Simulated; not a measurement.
# CH4FMgNO: results and run times by method

CH4FMgNO has 9 atoms, and is taken here as neutral and with spin multiplicity 1. A run at the r²SCAN-D4/def2-SVP level (94 basis functions) finished in 1.8 s, on 2 threads of an Arm Neoverse V1. Every run below took under ten seconds.

Neighbour distances include: Mg–F 1.70 Å, Mg–O 1.91 Å, Mg–N 1.94 Å, Mg–C 2.37 Å. Single points, run with an electronic-structure code. Each run used 2 threads of an Arm Neoverse V1.

| Method | Basis | Energy (hartree) | Wall time | Notes |
| --- | --- | --- | --- | --- |
| r²SCAN-D4 | def2-SVP (94 functions) | −470.04698 | 1.8 s | no search from other starts |
| HF | STO-3G (33 functions) | −462.52515 | 0.14 s |  |

No ratio is drawn from the two times, since the runs differ in settings.

The r²SCAN-D4/def2-SVP run was launched with `dft run input.yaml --threads 2 --pin off --max-ram 4350MiB --events-out events.jsonl --progress --plain --runs-dir runs`.

Each time is the wall time of a single run on a host shared with other jobs, which makes it rough. The times of the program are those of a development build of December 2026. Unless noted, its times include a search for a lower state from other starts. The results hold for the settings shown, and need not be converged.
